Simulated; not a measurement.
Mg2Al30P32 at 2 levels of theory: results, times and hardware

The system is a supercell of composition Mg2Al30P32. A run at the r²SCAN level (64 atoms, 1×1×1 shifted k mesh) finished in 6.6 s, on one NVIDIA GB200 GPU and 8 threads of an Arm Neoverse V2.

Cell: 64 atoms, edges of 10.940 Å, angles of 90°, 20.46 Å³ per atom. Single point with forces, populations and analysis of states, run with an electronic-structure code. Settings: plane waves to 500 eV with PAW; a 1×1×1 shifted k mesh; spin-polarised; symmetry off. r²SCAN took 6.6 s on one NVIDIA GB200 GPU and 8 threads of an Arm Neoverse V2. Result: gap 0.16 eV, largest force 0.032 eV/Å, net moment 2.00 μB.

Starting cell: 64 atoms, edges of 10.940 Å, angles of 90°, 20.46 Å³ per atom. Its atoms' positions may differ from those above. Relaxation of the atoms, run with an electronic-structure code. Further output: populations. Settings: plane waves to 420 eV with PAW; a 1×1×1 shifted k mesh; spin-polarised; symmetry off. PBEsol took 4.8 s on one NVIDIA GB200 GPU and 8 threads of an Arm Neoverse V2. Result: gap 0.05 eV, net moment 1.84 μB.

The r²SCAN run was launched with:
    dft run in.yaml --threads 8 --pin off --max-ram 118750MiB --runs-dir r --events-out ev --progress --plain --backend cuda --devices 0, --max-vram 170GiB

Each time is the wall time of a single run on a host shared with other jobs, which makes it rough. Other jobs may have used the GPU too. The times of the program are those of a development build of December 2026. With spin, its times can include a search for a lower state. Gaps lie between the cell's highest filled and lowest empty level on the k mesh. Results belong to these settings; their convergence is not shown here.
